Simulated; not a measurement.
# The cost of calculations on IrTe2

The system is a crystal of composition IrTe2. A relaxation of cell and atoms at the r²SCAN level (9 atoms, 10×10×8 k mesh) needed 4.6 min, on 8 threads of an Arm Neoverse V1. Every run below took under ten minutes.

Starting cell: 9 atoms, space group C2/m, edges of 10.225, 10.225 and 5.406 Å, angles of 90.4°, 90.4° and 22.7°, 24.25 Å³ per atom. Relaxations of cell and atoms, computed with an electronic-structure code. Settings: a 10×10×8 k mesh; no spin polarisation.

| Method | Basis | Relaxed volume (Å³/atom) | Gap (eV) | Wall time | Hardware |
| --- | --- | --- | --- | --- | --- |
| PBE | PAW, 420 eV | 24.68 | none | 6.4 min | 4 threads, Arm Neoverse V2 |
| r²SCAN | PAW, 500 eV | 24.27 | none | 4.6 min | 8 threads, Arm Neoverse V1 |

No cost ratio is given, since the runs differ in hardware and settings.

The r²SCAN run was launched with `dft run input.yaml --threads 8 --pin off --max-ram 20480MiB --backend cpu --events-out ev --progress --plain --runs-dir out`.

Times are wall-clock times, each measured once on a host shared with other jobs, which makes it rough. The times of the program are those of a development build of December 2026. Results belong to these settings; their convergence is not shown here.
